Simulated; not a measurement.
The cost of calculations on LiSi3

LiSi3 has 4 atoms, and is taken here with a charge of −1 and with spin multiplicity 1. A run at the CCSD(T)/def2-TZVPPD level (166 basis functions) took 12 s, on 4 threads of an Arm Neoverse V1, building on an earlier run.

Neighbour distances: Si–Si 2.28 to 2.38 Å, Li–Si 2.42 Å. Single points, run with an electronic-structure code. Settings: no search from other starts. Hardware for each run: 4 threads of an Arm Neoverse V1.

Method     Basis                        Energy (hartree)  Correlation energy (hartree)  HOMO–LUMO gap (eV)  Wall time  Notes
PBE-D4     def2-TZVPD (146 functions)   −875.58251        –                             1.04                1.4 s      started from an earlier run
revPBE-D4  def2-TZVPD (146 functions)   −875.87227        –                             1.03                1.4 s      started from an earlier run
r²SCAN-D4  def2-TZVPD (146 functions)   −875.94435        –                             1.45                3.2 s      started from an earlier run
HF         6-31G (48 functions)         −874.08068        –                             5.35                0.20 s
B3LYP-D4   def2-TZVPD (146 functions)   −876.09269        –                             1.82                1.9 s      started from an earlier run
LC-ωPBE    def2-TZVPD (146 functions)   −875.69016        –                             5.10                1.9 s      started from an earlier run
ωB97X-V    def2-TZVPD (146 functions)   −875.85753        –                             4.90                5.5 s      started from an earlier run
PBE-QIDH   def2-TZVPD (146 functions)   −875.38185        –                             –                   3.2 s      15 frozen orbitals; started from an earlier run
MP2        def2-TZVPD (146 functions)   −874.61007        −0.38747                      –                   1.1 s      15 frozen orbitals; started from an earlier run
RPA@PBE    def2-TZVPD (146 functions)   −874.85508        −0.67036                      –                   2.4 s      15 frozen orbitals; started from an earlier run
CCSD(T)    def2-TZVPPD (166 functions)  −874.66833        −0.44542                      –                   12 s       15 frozen orbitals; started from an earlier run

No ratio to PBE-D4/def2-TZVPD is drawn for the higher levels, because of different settings or a start from an earlier run. The highest filled level lies above zero in at least one run, where the extra charge is then held only by the finite basis.

The CCSD(T)/def2-TZVPPD run was launched with:
    dft run in.yaml --threads 4 --pin off --events-out ev --progress --plain --max-ram 3916MiB

Times are wall-clock times, each measured once on a host shared with other jobs, which makes it rough. The times of the program are those of a development build of December 2026. The results hold for the settings shown, and need not be converged.
